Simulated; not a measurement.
C4H6GeO: results and run times by method

C4H6GeO (SMILES O=CCC#[C][GeH3]) has 12 atoms, and is taken here as neutral and with spin multiplicity 1. A run at the CCSD(T)/def2-SVP level (132 basis functions) took 13 s, on 2 threads of an Intel Xeon 6975P-C (Granite Rapids). Every run below took under a minute.

Neighbour distances include: Ge–C 1.90 Å, C–O 1.20 Å, C–C 1.22 to 1.52 Å, Ge–H 1.54 Å. Single points, run with an electronic-structure code. Each run used 2 threads of an Intel Xeon 6975P-C (Granite Rapids).

Method   Basis                       Energy (hartree)  Correlation energy (hartree)  Wall time  Notes
MP2      def2-TZVPP (287 functions)  −2306.32292       −1.10905                      6.9 s      14 frozen orbitals
CCSD(T)  def2-SVP (132 functions)    −2305.68357       −0.99846                      13 s       14 frozen orbitals

No ratio is drawn from the two times, since the runs differ in settings.

Another geometry was used too. Neighbour distances include: Ge–C 1.89 Å, C–O 1.20 Å, C–C 1.21 to 1.51 Å, Ge–H 1.49 Å. Single point, run with an electronic-structure code. Settings: def2-SVP (132 functions); no search from other starts. r²SCAN-D4 took 1.3 s on 2 threads of an Intel Xeon 6975P-C (Granite Rapids). Result: energy −2307.60172 hartree, HOMO–LUMO gap 4.42 eV.

The CCSD(T)/def2-SVP run was launched with:
    dft run input.yaml --threads 2 --pin off --max-ram 5220MiB --events-out events.jsonl --progress --plain --runs-dir runs

Times are wall-clock times, each measured once on a host shared with other jobs, which makes it rough. The times of the program are those of a development build of December 2026. Unless noted, its times include a search for a lower state from other starts. Results belong to these settings; their convergence is not shown here.
